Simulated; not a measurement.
What PBE and HSE06 cost for W32S63Br

The system is a supercell of composition W32S63Br with a charge of −1 per cell. A run at the HSE06 level (96 atoms, 1×1×1 shifted k mesh) finished in 1.7 min, on one NVIDIA H100 GPU and 4 threads of an AMD EPYC 7R13 (Zen 3), building on an earlier run. Every run below took under five minutes.

Cell: 96 atoms, edges of 12.508, 12.508 and 12.165 Å, angles of 90°, 90° and 120°, 17.17 Å³ per atom. Single points with forces, computed with an electronic-structure code. Settings: spin-polarised; total moment held. Hardware for each run: one NVIDIA H100 GPU and 4 threads of an AMD EPYC 7R13 (Zen 3).

Method  Basis                         k mesh         Gap (eV)  Largest force (eV/Å)  Net moment (μB)  Wall time  Notes
PBE     PAW (an earlier set), 420 eV  2×2×2 shifted  none      0.133                 2.00             39 s       started from an earlier run; also populations, field gradients and analysis of states
r²SCAN  PAW (an earlier set), 500 eV  1×1×1 shifted  0.03      0.301                 2.00             10 s
HSE06   PAW (an earlier set), 420 eV  1×1×1 shifted  –         0.541                 –                1.7 min    started from an earlier run; also populations, field gradients and analysis of states

No ratio to PBE is drawn for r²SCAN or HSE06, since the runs differ in settings. At one k point in this cell, the results of HSE06 may be off.

Each time is the wall time of a single run on a shared host, where other jobs can slow it. Other jobs may have used the GPU too. The times of the program are those of a development build of December 2026. With spin, its times can include a search for a lower state. Gaps lie between the cell's highest filled and lowest empty level on the k mesh. Results belong to these settings; their convergence is not shown here.
